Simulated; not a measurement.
# Timings for C5H3ClN2: r²SCAN, CCSD(T) and more

C5H3ClN2 (SMILES C#Cc1[nH]cnc1Cl) has 11 atoms, and is taken here as neutral and with spin multiplicity 1. A run at the CCSD(T)/def2-SVP level (131 basis functions) needed 14 s, on 2 threads of an Intel Xeon 6975P-C (Granite Rapids). Every run below took under a minute.

Neighbour distances include: C–Cl 1.72 Å, C–N 1.32 to 1.39 Å, C–C 1.22 to 1.41 Å, N–H 1.01 Å. Single points, computed with an electronic-structure code. Each one ran with 2 threads of an Intel Xeon 6975P-C (Granite Rapids).

| Method | Basis | Energy (hartree) | Correlation energy (hartree) | Wall time | Notes |
| --- | --- | --- | --- | --- | --- |
| MP2 | def2-TZVPP (301 functions) | −760.88161 | −1.35475 | 11 s | 12 frozen orbitals |
| CCSD(T) | def2-SVP (131 functions) | −760.20398 | −1.17347 | 14 s | 12 frozen orbitals |

No ratio is drawn from the two times, since the runs differ in settings.

Another geometry was used too. Neighbour distances include: C–Cl 1.70 Å, C–N 1.31 to 1.38 Å, C–C 1.20 to 1.40 Å, N–H 1.01 Å. Single point, computed with an electronic-structure code. Settings: def2-SVP (131 functions); no search from other starts. r²SCAN-D4 took 1.5 s on 2 threads of an Intel Xeon 6975P-C (Granite Rapids). Result: energy −761.40272 hartree, HOMO–LUMO gap 4.26 eV.

The CCSD(T)/def2-SVP run was launched with `dft run input.yaml --threads 2 --pin off --max-ram 5220MiB --events-out events.jsonl --progress --plain --runs-dir runs`.

Times are wall-clock times, each measured once on a shared host, where other jobs can slow it. The program was a development build of December 2026, and later builds may differ in speed. Unless noted, its times include a search for a lower state from other starts. Results belong to these settings; their convergence is not shown here.
